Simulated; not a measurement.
# What BLYP and CCSD(T) cost for C2H6S2

C2H6S2 (SMILES CCSS) has 10 atoms, and is taken here as neutral and with spin multiplicity 1. A run at the CCSD(T)/def2-TZVPP level (230 basis functions) took 2.2 min, on 2 threads of an Arm Neoverse V1.

Neighbour distances include: S–S 2.04 Å, C–S 1.81 Å, C–C 1.51 Å, S–H 1.35 Å. Single points, run with an electronic-structure code. Each one ran with 2 threads of an Arm Neoverse V1.

| Method | Basis | Energy (hartree) | Correlation energy (hartree) | HOMO–LUMO gap (eV) | Dipole (D) | Wall time | Notes |
| --- | --- | --- | --- | --- | --- | --- | --- |
| BLYP-D4 | def2-TZVPP (230 functions) | −876.23323 | – | 4.21 | – | 3.0 s |  |
| revPBE-D4 | def2-TZVPP (230 functions) | −876.12790 | – | 4.28 | – | 3.1 s |  |
| B97M-V | def2-TZVPP (230 functions) | −876.06928 | – | 4.90 | – | 13 s |  |
| r²SCAN-D4 | def2-TZVPP (230 functions) | −876.16690 | – | 4.71 | 1.95 | 7.5 s | also forces |
| HSE06-D4 | def2-TZVPP (230 functions) | −875.88126 | – | 5.68 | – | 4.8 s |  |
| PBE0-D4 | def2-TZVPP (230 functions) | −875.90157 | – | 6.46 | – | 4.5 s |  |
| r²SCAN0-D4 | def2-TZVPP (230 functions) | −876.15201 | – | 6.75 | – | 7.5 s |  |
| PBE-QIDH | def2-TZVPP (230 functions) | −875.71170 | – | – | – | 8.0 s | 12 frozen orbitals |
| MP2 | def2-QZVPP (434 functions) | −875.13867 | −0.76350 | – | – | 30 s | 12 frozen orbitals |
| RPA@PBE | def2-TZVPP (230 functions) | −875.50672 | −1.20643 | – | – | 7.0 s | 12 frozen orbitals |
| CCSD(T) | def2-TZVPP (230 functions) | −875.14564 | −0.79712 | – | – | 2.2 min | 12 frozen orbitals |

At the same numerical settings on the same kind of machine, PBE-QIDH/def2-TZVPP took about 2.7 times as long as BLYP-D4/def2-TZVPP, RPA@PBE/def2-TZVPP about 2.3 times and CCSD(T)/def2-TZVPP about 43 times. No ratio to BLYP-D4/def2-TZVPP is drawn for r²SCAN-D4/def2-TZVPP or MP2/def2-QZVPP, since the runs differ in settings.

The CCSD(T)/def2-TZVPP run was launched with `dft run in.yaml --threads 2 --pin off --events-out ev --progress --plain --max-ram 4352MiB`.

Each time is the wall time of a single run on a shared host, where other jobs can slow it. The times of the program are those of a development build of December 2026. Unless noted, its times include a search for a lower state from other starts. Results belong to these settings; their convergence is not shown here.
